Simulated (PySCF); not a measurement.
# The cost of calculations on C4H7F3

C4H7F3 (SMILES CCCC(F)(F)F) has 14 atoms, and is taken here as neutral and with spin multiplicity 1. An NMR calculation at the PBE0/pcSseg-1 level (154 basis functions) needed 19 s in PySCF, on 1 thread of an Arm Neoverse V1. Every run below took under a minute.

Neighbour distances: C–F 1.34 Å, C–C 1.51 to 1.53 Å, C–H 1.09 Å. NMR calculations, run with PySCF 2.14.0 (with in-house routines). Settings: density fitting. Each run used 1 thread of an Arm Neoverse V1.

| Method | Basis | Mean C shielding (ppm) | Mean H shielding (ppm) | HOMO–LUMO gap (eV) | Wall time | Notes |
| --- | --- | --- | --- | --- | --- | --- |
| B97-2 | def2-SVP (133 functions) | 144.0 | 30.57 | 11.32 | 10 s |  |
| PBE0 | pcSseg-1 (154 functions) | 133.6 | 30.23 | 11.25 | 19 s | also field gradients and fields on a grid |

No ratio is drawn from the two times, since the runs differ in settings.

Each time is the wall time of a single run on a shared host, where other jobs can slow it. Results belong to these settings; their convergence is not shown here.
